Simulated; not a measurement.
# The cost of calculations on C2HSi2

C2HSi2 (SMILES [Si]=CC#[Si]) has 5 atoms, and is taken here as neutral and with spin multiplicity 2. A run at the r²SCAN-D4/def2-SVP level (69 basis functions) took 2.9 s, on 1 thread of an Intel Xeon 6975P-C (Granite Rapids).

Neighbour distances: Si–C 1.73 to 1.84 Å, C–C 1.35 Å, C–H 1.10 Å. Single points, run with an electronic-structure code. Settings: unrestricted. Hardware for each run: 1 thread of an Intel Xeon 6975P-C (Granite Rapids).

| Method | Basis | Energy (hartree) | Wall time | Notes |
| --- | --- | --- | --- | --- |
| r²SCAN-D4 | def2-SVP (69 functions) | −655.27662 | 2.9 s | no search from other starts |
| HF | STO-3G (29 functions) | −646.37630 | 0.93 s |  |

No ratio is drawn from the two times, since the runs differ in settings. ⟨S²⟩ of the unrestricted determinant reaches 1.75, against 0.75 for a pure spin state.

The r²SCAN-D4/def2-SVP run was launched with `dft run input.yaml --threads 1 --pin off --max-ram 2610MiB --events-out events.jsonl --progress --plain --runs-dir runs`.

Each time is the wall time of a single run on a shared host, where other jobs can slow it. The program was a development build of December 2026, and later builds may differ in speed. Unless noted, its times include a search for a lower state from other starts. The results hold for the settings shown, and need not be converged.
